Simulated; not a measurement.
# Timings for CH5ClGaNOSi: PBE, CCSD(T) and more

CH5ClGaNOSi has 11 atoms, and is taken here with a charge of +1 and with spin multiplicity 2. A run at the CCSD(T)/def2-TZVPP level (295 basis functions) took 26 s, on one NVIDIA H100 GPU and 2 threads of an AMD EPYC 7R13 (Zen 3). Every run below took under a minute.

Neighbour distances include: Ga–Cl 2.15 Å, Ga–N 1.84 Å, Si–O 1.66 Å, C–O 1.37 Å. Single points, computed with an electronic-structure code. Settings: unrestricted. Each one ran with one NVIDIA H100 GPU and 2 threads of an AMD EPYC 7R13 (Zen 3).

| Method | Basis | Energy (hartree) | Correlation energy (hartree) | Wall time | Notes |
| --- | --- | --- | --- | --- | --- |
| PBE-D4 | def2-TZVPP (295 functions) | −2844.66011 | – | 6.0 s |  |
| r²SCAN-D4 | def2-TZVPP (295 functions) | −2845.32429 | – | 6.5 s |  |
| B3LYP-D4 | def2-TZVPP (295 functions) | −2845.57530 | – | 5.5 s |  |
| PBE0-D4 | def2-TZVPP (295 functions) | −2844.75868 | – | 4.1 s |  |
| ωB97M-V | def2-TZVPP (295 functions) | −2845.25869 | – | 7.0 s |  |
| B2PLYP | def2-TZVPP (295 functions) | −2844.72695 | – | 5.5 s | 22 frozen orbitals |
| MP2 | def2-QZVPP (550 functions) | −2843.11005 | −1.37907 | 16 s | 22 frozen orbitals |
| CCSD(T) | def2-TZVPP (295 functions) | −2842.82516 | −1.16478 | 26 s | 22 frozen orbitals |

No ratio to PBE-D4/def2-TZVPP is drawn for the higher levels, because of different settings or searches for a lower state.

The CCSD(T)/def2-TZVPP run was launched with `dft run in.yaml --threads 2 --pin off --events-out ev --progress --plain --max-ram 22528MiB --backend cuda --devices 0, --max-vram 18GiB`.

Each time is the wall time of a single run on a shared host, where other jobs can slow it. Other jobs may have used the GPU too. The program was a development build of December 2026, and later builds may differ in speed. Unless noted, its times include a search for a lower state from other starts. Results belong to these settings; their convergence is not shown here.
